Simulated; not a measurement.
# The cost of calculations on C2H4BClS

C2H4BClS (SMILES SB1CC1Cl) has 9 atoms, and is taken here as neutral and with spin multiplicity 1. A run at the CCSD(T)/def2-TZVPP level (233 basis functions) took 90 s, on 4 threads of an Arm Neoverse V2. Every run below took under five minutes.

Neighbour distances include: C–Cl 1.76 Å, B–S 1.74 Å, C–C 1.53 Å, B–C 1.53 Å. Single points, run with an electronic-structure code. Each one ran with 4 threads of an Arm Neoverse V2.

| Method | Basis | Energy (hartree) | Correlation energy (hartree) | HOMO–LUMO gap (eV) | Dipole (D) | Wall time | Notes |
| --- | --- | --- | --- | --- | --- | --- | --- |
| LDA | def2-TZVPP (233 functions) | −958.04308 | – | 3.53 | – | 1.0 s |  |
| BLYP-D4 | def2-TZVPP (233 functions) | −961.86667 | – | 3.70 | – | 1.9 s |  |
| B97M-V | def2-TZVPP (233 functions) | −961.70693 | – | 4.32 | – | 7.0 s |  |
| r²SCAN-D4 | def2-TZVPP (233 functions) | −961.78959 | – | 4.15 | 1.57 | 4.2 s | also forces |
| HSE06-D4 | def2-TZVPP (233 functions) | −961.47492 | – | 5.07 | – | 2.9 s |  |
| PBE0-D4 | def2-TZVPP (233 functions) | −961.49696 | – | 5.85 | – | 2.4 s |  |
| r²SCAN0-D4 | def2-TZVPP (233 functions) | −961.77343 | – | 6.17 | – | 4.5 s |  |
| PBE-QIDH | def2-TZVPP (233 functions) | −961.30130 | – | – | – | 4.7 s | 13 frozen orbitals |
| MP2 | def2-QZVPP (431 functions) | −960.69956 | −0.85196 | – | – | 19 s | 13 frozen orbitals |
| RPA@PBE | def2-TZVPP (233 functions) | −961.08111 | −1.31523 | – | – | 4.2 s | 13 frozen orbitals |
| CCSD(T) | def2-TZVPP (233 functions) | −960.70039 | −0.88093 | – | – | 90 s | 13 frozen orbitals |

On like hardware and at like settings, PBE-QIDH/def2-TZVPP took about 4.7 times as long as LDA/def2-TZVPP, RPA@PBE/def2-TZVPP about 4.2 times and CCSD(T)/def2-TZVPP about 90 times. No ratio to LDA/def2-TZVPP is drawn for r²SCAN-D4/def2-TZVPP or MP2/def2-QZVPP, since the runs differ in settings.

The CCSD(T)/def2-TZVPP run was launched with `dft run in.yaml --threads 4 --pin off --events-out ev --progress --plain --max-ram 10444MiB`.

Each time is the wall time of a single run on a host shared with other jobs, which makes it rough. The program was a development build of December 2026, and later builds may differ in speed. Unless noted, its times include a search for a lower state from other starts. Results belong to these settings; their convergence is not shown here.
